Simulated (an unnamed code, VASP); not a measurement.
PtSb2: results and run times by method

The system is a crystal of composition PtSb2. A run at the HSE06 level (3 atoms, 6×6×4 k mesh) needed 48 s in the unnamed code, on 2 threads of an Arm Neoverse V2.

Cell: 3 atoms, space group P-3m1, edges of 4.060, 4.060 and 5.226 Å, angles of 90°, 90° and 120°, 24.87 Å³ per atom. Single points with forces, stress, populations and fields on a grid, computed with the unnamed code. Settings: no spin polarisation. Each one ran with 2 threads of an Arm Neoverse V2.

Method  Basis        k mesh   Gap (eV)  Pressure (GPa)  Largest force (eV/Å)  Wall time  Notes
PBE     PAW, 420 eV  10×10×6  none      0.0             0.000                 31 s       also bands on a path, DOS and Bader charges
r²SCAN  PAW, 500 eV  10×10×6  none      −2.3            0.228                 13 s
HSE06   PAW, 420 eV  6×6×4    none      −3.6            0.379                 48 s

No ratio to PBE is drawn for r²SCAN or HSE06, since the runs differ in settings.

The cell is the same as above. Single points with forces and stress, run with VASP 6.6.1. Settings: plane waves to 520 eV with PAW (Pt, Sb); no spin polarisation.

Method  k mesh   Gap (eV)  Pressure (GPa)  Largest force (eV/Å)  Hardware                                                 Notes
PBE     10×10×6  none      −0.3            0.019                 1 MPI rank, Intel Xeon Platinum 8259CL (Cascade Lake)    also fields on a grid
r²SCAN  10×10×6  none      −2.5            0.230                 1 MPI rank, Intel Xeon Platinum 8559C (Emerald Rapids)
HSE06   6×6×4    none      −4.7            0.447                 4 MPI ranks, Intel Xeon Platinum 8559C (Emerald Rapids)  also fields on a grid

The HSE06 (unnamed code) run was launched with:
    dft run input.yaml --threads 2 --pin off --max-ram 2662MiB --backend cpu --events-out ev --progress --plain --runs-dir out

Each time is the wall time of a single run on a shared host, where other jobs can slow it. The times of the unnamed code are those of a development build of December 2026. Results belong to these settings; their convergence is not shown here.
